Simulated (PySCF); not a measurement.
# Timings for CH2LaO: PBE, PBE0 and more

CH2LaO has 5 atoms, and is taken here with a charge of +3 and with spin multiplicity 1. A run at the PBE0 level (71 basis functions) took 1.9 s in PySCF, on 2 threads of an Arm Neoverse V2, building on an earlier run. Every run below took under ten seconds.

Neighbour distances: La–O 2.23 Å, La–C 3.51 Å, C–O 1.28 Å, C–H 1.12 Å. Single points with forces, computed with PySCF 2.14.0. Settings: La lcecp-1-SVP with ECP46, O def2-SVP, C def2-SVP, H def2-SVP (71 functions); density fitting; started from an earlier run. Hardware for each run: 2 threads of an Arm Neoverse V2.
- PBE: 2.0 s; energy −144.64794 hartree, HOMO–LUMO gap 3.17 eV
- M06-L: 2.9 s; energy −144.76229 hartree, HOMO–LUMO gap 3.75 eV
- PBE0: 1.9 s; energy −144.63570 hartree, HOMO–LUMO gap 5.53 eV
- TPSSh: 2.8 s; energy −144.78198 hartree, HOMO–LUMO gap 4.43 eV

No ratio to PBE is drawn for M06-L, PBE0 or TPSSh, because of a start from an earlier run.

The PBE0 run was launched with `OMP_NUM_THREADS=2 python run.py`.

Times are wall-clock times, each measured once on a shared host, where other jobs can slow it. Results belong to these settings; their convergence is not shown here.
